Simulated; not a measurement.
Cs2RbPdF6 at 2 levels of theory: results, times and hardware

The system is a crystal of composition Cs2RbPdF6. A relaxation of cell and atoms at the r²SCAN level (10 atoms, 6×6×6 k mesh) finished in 6.4 min, on 1 thread of a virtual AMD Turin (Zen 5).

Starting cell: 10 atoms, space group I4/mmm, edges of 6.786 Å, angles of 121.7°, 121.7° and 87.1°, 21.50 Å³ per atom. Relaxations of cell and atoms, run with an electronic-structure code. Further output: populations. Settings: spin-polarised.

Method  Basis        k mesh  Relaxed volume (Å³/atom)  Gap (eV)  Net moment (μB)  Wall time  Hardware
PBE     PAW, 420 eV  8×8×8   21.51                     0.68      1.00             7.6 min    1 thread, Arm Neoverse V1
r²SCAN  PAW, 500 eV  6×6×6   20.33                     0.97      1.00             6.4 min    1 thread, virtual AMD Turin (Zen 5)

No ratio is drawn from the two times, since the runs differ in hardware and settings.

The r²SCAN run was launched with:
    dft run input.yaml --threads 1 --pin off --max-ram 3072MiB --backend cpu --events-out ev --progress --plain --runs-dir out

Times are wall-clock times, each measured once on a host shared with other jobs, which makes it rough. The program was a development build of December 2026, and later builds may differ in speed. With spin, its times can include a search for a lower state. Gaps are read on the k mesh, which can miss the band edges. Some runs may not have reached the lowest state. Results belong to these settings; their convergence is not shown here.
